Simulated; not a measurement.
AlNH5OCl at 2 levels of theory: results, times and hardware

AlNH5OCl has 9 atoms, and is taken here as neutral and with spin multiplicity 1. A geometry optimisation at the PBE0/def2-SVP level (89 basis functions) took 27 s, on 2 threads of an Arm Neoverse V1. Every run below took under a minute.

Neighbour distances at the start include: Al–Cl 2.11 Å, Al–N 1.87 Å, Al–H 1.57 Å, O–H 0.97 to 0.99 Å. No bond of normal length joins AlNH3Cl and H2O, which come within 2.26 Å. Geometry optimisation, computed with an electronic-structure code. Settings: def2-SVP (89 functions). PBE0 took 27 s on 2 threads of an Arm Neoverse V1. Result: energy −835.01241 hartree, dipole 3.38 D.

Neighbour distances at the start include: Al–Cl 2.10 Å, Al–N 1.87 Å, Al–H 1.57 Å, O–H 0.97 to 0.99 Å. No bond of normal length joins AlNH3Cl and H2O, which come within 2.26 Å. Geometry optimisation, computed with an electronic-structure code. Settings: def2-SVP (89 functions). r²SCAN-D4 took 36 s on 2 threads of an Arm Neoverse V1. Result: energy −835.30054 hartree, dipole 4.42 D.

The PBE0 run was launched with:
    dft run input.yaml --threads 2 --pin off --max-ram 3072MiB --backend cpu --events-out ev --progress --plain --runs-dir out

Times are wall-clock times, each measured once on a host shared with other jobs, which makes it rough. The program was a development build of December 2026, and later builds may differ in speed. Unless noted, its times include a search for a lower state from other starts. The results hold for the settings shown, and need not be converged.
